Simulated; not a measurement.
# CH6CuPSe at 8 levels of theory: results, times and hardware

CH6CuPSe has 10 atoms, and is taken here as neutral and with spin multiplicity 3, which need not be its ground state. A run at the RPA@PBE/def2-TZVP level (197 basis functions) finished in 7.0 s, on 4 threads of an Intel Xeon Platinum 8259CL (Cascade Lake), building on an earlier run. Every run below took under five minutes.

Neighbour distances include: Cu–Se 2.24 Å, Cu–P 2.31 Å, Cu–C 1.99 Å, P–H 1.42 to 1.43 Å. Single points, run with an electronic-structure code. Settings: unrestricted; no search from other starts. Each run used 4 threads of an Intel Xeon Platinum 8259CL (Cascade Lake).

| Method | Basis | Energy (hartree) | Correlation energy (hartree) | Wall time | Notes |
| --- | --- | --- | --- | --- | --- |
| PBE-D4 | def2-TZVP (197 functions) | −4424.33841 | – | 4.3 s | started from an earlier run |
| r²SCAN-D4 | def2-TZVP (197 functions) | −4425.08302 | – | 9.5 s | started from an earlier run |
| HF | 6-31G (88 functions) | −4420.14720 | – | 3.0 s |  |
| PBE0-D4 | def2-TZVP (197 functions) | −4424.43734 | – | 9.5 s | started from an earlier run |
| r²SCAN0-D4 | def2-TZVP (197 functions) | −4425.00222 | – | 28 s | started from an earlier run |
| ωB97M-V | def2-TZVP (197 functions) | −4424.84924 | – | 63 s | started from an earlier run |
| PBE-QIDH | def2-TZVP (197 functions) | −4423.70732 | – | 19 s | 24 frozen orbitals; started from an earlier run |
| RPA@PBE | def2-TZVP (197 functions) | −4422.32468 | −1.58161 | 7.0 s | 24 frozen orbitals; started from an earlier run |

No ratio to PBE-D4/def2-TZVP is drawn for the higher levels, because of a start from an earlier run.

The RPA@PBE/def2-TZVP run was launched with `dft run in.yaml --threads 4 --pin off --events-out ev --progress --plain --max-ram 3916MiB`.

Times are wall-clock times, each measured once on a shared host, where other jobs can slow it. The program was a development build of December 2026, and later builds may differ in speed. The results hold for the settings shown, and need not be converged.
